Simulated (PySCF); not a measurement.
# C5H7N: results and run times by method

C5H7N (SMILES C#CC1NC1C) has 13 atoms, and is taken here as neutral and with spin multiplicity 1. An NMR calculation at the PBE0/pcSseg-1 level (137 basis functions) needed 19 s in PySCF, on 1 thread of an Arm Neoverse V2. Every run below took under a minute.

Neighbour distances: C–N 1.44 to 1.46 Å, C–C 1.20 to 1.51 Å, N–H 1.02 Å, C–H 1.05 to 1.09 Å. NMR calculations, computed with PySCF 2.14.0 (with in-house routines). Settings: density fitting. Hardware for each run: 1 thread of an Arm Neoverse V2.
- KT3 (def2-TZVP, 228 functions): 31 s; mean C shielding 145.4 ppm, mean H shielding 30.65 ppm, HOMO–LUMO gap 5.46 eV
- PBE0 (pcSseg-1, 137 functions; continuum solvent, dichloromethane; also field gradients): 19 s; mean C shielding 138.2 ppm, mean H shielding 30.16 ppm, HOMO–LUMO gap 7.74 eV

No cost ratio is given, since the runs differ in settings.

Each time is the wall time of a single run on a host shared with other jobs, which makes it rough. The results hold for the settings shown, and need not be converged.
